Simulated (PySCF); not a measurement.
# Timings for C4H4NO2: M06-2X and B97-2

C4H4NO2 (SMILES COC(=O)[CH]C#N) has 11 atoms, and is taken here as neutral and with spin multiplicity 2. A run at the B97-2/def2-TZVP level (241 basis functions) needed 41 s in PySCF, on 1 thread of an Intel Xeon Platinum 8259CL (Cascade Lake). Every run below took under five minutes.

Neighbour distances: C–O 1.21 to 1.42 Å, C–N 1.17 Å, C–C 1.39 to 1.47 Å, C–H 1.09 to 1.10 Å. Single points, computed with PySCF 2.14.0 (with in-house routines). Settings: def2-TZVP (241 functions); unrestricted; density fitting. Each one ran with 1 thread of an Intel Xeon Platinum 8259CL (Cascade Lake).

| Method | Energy (hartree) | Dipole (D) | Wall time |
| --- | --- | --- | --- |
| B97-2 | −359.98272 | 1.88 | 41 s |
| M06-2X | −359.96856 | 1.89 | 89 s |

No cost ratio is given, since the runs differ in settings.

Each time is the wall time of a single run on a shared host, where other jobs can slow it. The results hold for the settings shown, and need not be converged.
